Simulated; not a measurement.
# AlSiH3OF: results and run times by method

AlSiH3OF has 7 atoms, and is taken here with a charge of −1 and with spin multiplicity 1. A run at the CCSD(T)/def2-TZVPPD level (227 basis functions) finished in 1.9 min, on 2 threads of an Arm Neoverse V2. Every run below took under five minutes.

Neighbour distances include: Al–Si 2.45 Å, Si–F 1.67 Å, Si–O 1.91 Å, Al–O 1.94 Å. Single points, computed with an electronic-structure code. Settings: def2-TZVPPD (227 functions). Each run used 2 threads of an Arm Neoverse V2.
- PBE-D4: 3.1 s; energy −708.54756 hartree
- r²SCAN-D4: 6.5 s; energy −708.86953 hartree
- B3LYP-D4: 4.2 s; energy −709.05886 hartree
- PBE0-D4: 3.9 s; energy −708.59002 hartree, HOMO–LUMO gap 3.40 eV
- ωB97M-V: 15 s; energy −708.91547 hartree
- CCSD(T) (12 frozen orbitals): 1.9 min; energy −707.84268 hartree, correlation energy −0.76851 hartree

With matching settings and hardware, r²SCAN-D4 took about 2.1 times as long as PBE-D4, ωB97M-V about 4.8 times and CCSD(T) about 37 times.

The CCSD(T) run was launched with `dft run in.yaml --threads 2 --pin off --events-out ev --progress --plain --max-ram 4352MiB`.

Times are wall-clock times, each measured once on a host shared with other jobs, which makes it rough. The times of the program are those of a development build of December 2026. Unless noted, its times include a search for a lower state from other starts. Results belong to these settings; their convergence is not shown here.
